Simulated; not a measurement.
# What HF and r²SCAN cost for C2H8BSe

C2H8BSe (SMILES B[Se+](C)C) has 12 atoms, and is taken here with a charge of +1 and with spin multiplicity 1. A run at the r²SCAN-D4/def2-SVP level (114 basis functions) needed 3.6 s, on 2 threads of an Intel Xeon at 2.5 GHz (Skylake/Cascade Lake).

Neighbour distances: C–Se 1.95 Å, B–Se 1.99 Å, C–H 1.09 Å, B–H 1.16 Å. Single points, run with an electronic-structure code. Hardware for each run: 2 threads of an Intel Xeon at 2.5 GHz (Skylake/Cascade Lake).

| Method | Basis | Energy (hartree) | Wall time | Notes |
| --- | --- | --- | --- | --- |
| r²SCAN-D4 | def2-SVP (114 functions) | −2506.67653 | 3.6 s | no search from other starts |
| HF | STO-3G (41 functions) | −2477.20488 | 0.70 s |  |

No ratio is drawn from the two times, since the runs differ in settings.

The r²SCAN-D4/def2-SVP run was launched with `dft run input.yaml --threads 2 --pin off --max-ram 4350MiB --events-out events.jsonl --progress --plain --runs-dir runs`.

Times are wall-clock times, each measured once on a host shared with other jobs, which makes it rough. The times of the program are those of a development build of December 2026. Unless noted, its times include a search for a lower state from other starts. The results hold for the settings shown, and need not be converged.
